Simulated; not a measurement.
# W18S35Br at 3 levels of theory: results, times and hardware

The system is a supercell of composition W18S35Br with a charge of −1 per cell. A run at the HSE06 level (54 atoms, 1×1×1 shifted k mesh) took 61 s, on 8 threads of an AMD EPYC 9R45 (Zen 5), building on an earlier run. Every run below took under five minutes.

Cell: 54 atoms, edges of 9.381, 9.381 and 12.165 Å, angles of 90°, 90° and 120°, 17.17 Å³ per atom. Single points with forces, computed with an electronic-structure code. Settings: a 1×1×1 shifted k mesh; no spin polarisation. Each one ran with 8 threads of an AMD EPYC 9R45 (Zen 5).
- PBE (plane waves to 550 eV with PAW (an earlier set)): 5.8 s; gap 0.19 eV, largest force 0.029 eV/Å
- r²SCAN (plane waves to 500 eV with PAW (an earlier set)): 6.5 s; gap 0.22 eV, largest force 0.328 eV/Å
- HSE06 (plane waves to 420 eV with PAW (an earlier set); started from an earlier run; also populations and analysis of states): 61 s; largest force 0.553 eV/Å

No ratio to PBE is drawn for r²SCAN or HSE06, since the runs differ in settings. At one k point in this cell, the results of HSE06 may be off.

The HSE06 run was launched with `dft run input.yaml --threads 8 --pin off --max-ram 18841MiB --backend cpu --events-out ev --progress --plain --runs-dir out`.

Times are wall-clock times, each measured once on a shared host, where other jobs can slow it. The times of the program are those of a development build of December 2026. Gaps lie between the cell's highest filled and lowest empty level on the k mesh. The 1×1×1 mesh is coarse, and a denser one would cost more. Results belong to these settings; their convergence is not shown here.
